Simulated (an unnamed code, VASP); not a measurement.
# Mo17GeS35: results and run times by method

The system is a supercell of composition Mo17GeS35 with a charge of +2 per cell. A run at the PBE0 level (53 atoms, 1×1×1 k mesh) needed 12 min in VASP, on one NVIDIA H100 GPU and 4 MPI ranks on an AMD EPYC 7R13 (Zen 3).

Cell: 53 atoms, edges of 9.367, 9.367 and 12.083 Å, angles of 90°, 90° and 120°, 17.32 Å³ per atom. Single points with forces and stress, computed with VASP 6.6.1. Settings: plane waves to 410 eV with PAW (Ge_d, Mo_sv, S); a 1×1×1 k mesh; no spin polarisation.
- PBE: 6.5 min with 1 MPI rank on an Intel Xeon; largest force 0.021 eV/Å
- PBE0 (PRECFOCK = Fast): 12 min on one NVIDIA H100 GPU and 4 MPI ranks on an AMD EPYC 7R13 (Zen 3); largest force 0.588 eV/Å

No cost ratio is given, since the runs differ in hardware and settings. The time of PBE0 includes a first step with PBE, which took 2.7 min. A busy host probably lengthened the run of PBE0.

Cell: 53 atoms, edges of 9.367, 9.367 and 12.083 Å, angles of 90°, 90° and 120°, 17.32 Å³ per atom. Its atoms' positions may differ from those above. Single points with forces, run with the unnamed code. Settings: no spin polarisation. Each one ran with 8 threads of an AMD EPYC 7R43 (Zen 3).
- PBE (plane waves to 420 eV with PAW (an earlier set); 2×2×2 shifted mesh): no gap, largest force 0.764 eV/Å
- r²SCAN (plane waves to 500 eV with PAW (an earlier set); 1×1×1 shifted mesh): gap 0.08 eV, largest force 0.329 eV/Å

Each step of the PBE0 run was launched with `mpirun -np 4 vasp_gam > vasp.out`.

Each time is the wall time of a single run on a host shared with other jobs, which makes it rough. Other jobs may have used the GPU too. The unnamed code was a development build of December 2026. Gaps lie between the cell's highest filled and lowest empty level on the k mesh. The 1×1×1 mesh is coarse, and a denser one would cost more. The results hold for the settings shown, and need not be converged.
